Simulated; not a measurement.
What HF and r²SCAN cost for CH4GaO2

CH4GaO2 has 8 atoms, and is taken here with a charge of +1 and with spin multiplicity 1. A run at the r²SCAN-D4/def2-SVP level (94 basis functions) finished in 1.4 s, on 2 threads of an Arm Neoverse V2.

Neighbour distances: Ga–O 2.18 Å, C–O 1.23 to 1.28 Å, O–H 0.98 Å, C–H 1.10 Å. No bond of normal length joins CH2GaO2, H and H, which come within 0.82 Å. Single points, run with an electronic-structure code. Each one ran with 2 threads of an Arm Neoverse V2.

Method     Basis                    Energy (hartree)  Wall time  Notes
r²SCAN-D4  def2-SVP (94 functions)  −2115.06288       1.4 s      no search from other starts
HF         STO-3G (37 functions)    −2088.00854       0.70 s

No cost ratio is given, since the runs differ in settings.

The r²SCAN-D4/def2-SVP run was launched with:
    dft run input.yaml --threads 2 --pin off --max-ram 4350MiB --events-out events.jsonl --progress --plain --runs-dir runs

Times are wall-clock times, each measured once on a shared host, where other jobs can slow it. The times of the program are those of a development build of December 2026. Unless noted, its times include a search for a lower state from other starts. Results belong to these settings; their convergence is not shown here.
